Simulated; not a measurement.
Timings for C4H9BFP: r²SCAN, CCSD(T) and more

C4H9BFP (SMILES CC(F)C=CBP) has 16 atoms, and is taken here as neutral and with spin multiplicity 1. A run at the CCSD(T)/def2-SVP level (147 basis functions) finished in 31 s, on 4 threads of an Arm Neoverse V1. Every run below took under a minute.

Neighbour distances include: B–P 1.90 Å, C–F 1.40 Å, C–C 1.35 to 1.52 Å, B–C 1.55 Å. Single points, run with an electronic-structure code. Each run used 4 threads of an Arm Neoverse V1.

Method   Basis                       Energy (hartree)  Correlation energy (hartree)  Wall time  Notes
MP2      def2-TZVPP (354 functions)  −622.82913        −1.16643                      11 s       11 frozen orbitals
CCSD(T)  def2-SVP (147 functions)    −622.26501        −1.04262                      31 s       11 frozen orbitals

No cost ratio is given, since the runs differ in settings.

Another geometry was used too. Neighbour distances include: B–P 1.87 Å, C–F 1.38 Å, C–C 1.33 to 1.53 Å, B–C 1.54 Å. Single point, computed with an electronic-structure code. Settings: def2-SVP (147 functions); no search from other starts. r²SCAN-D4 took 2.2 s on 4 threads of an Arm Neoverse V1. Result: energy −623.34638 hartree.

The CCSD(T)/def2-SVP run was launched with:
    dft run input.yaml --threads 4 --pin off --max-ram 7830MiB --events-out events.jsonl --progress --plain --runs-dir runs

Each time is the wall time of a single run on a host shared with other jobs, which makes it rough. The program was a development build of December 2026, and later builds may differ in speed. Unless noted, its times include a search for a lower state from other starts. The results hold for the settings shown, and need not be converged.
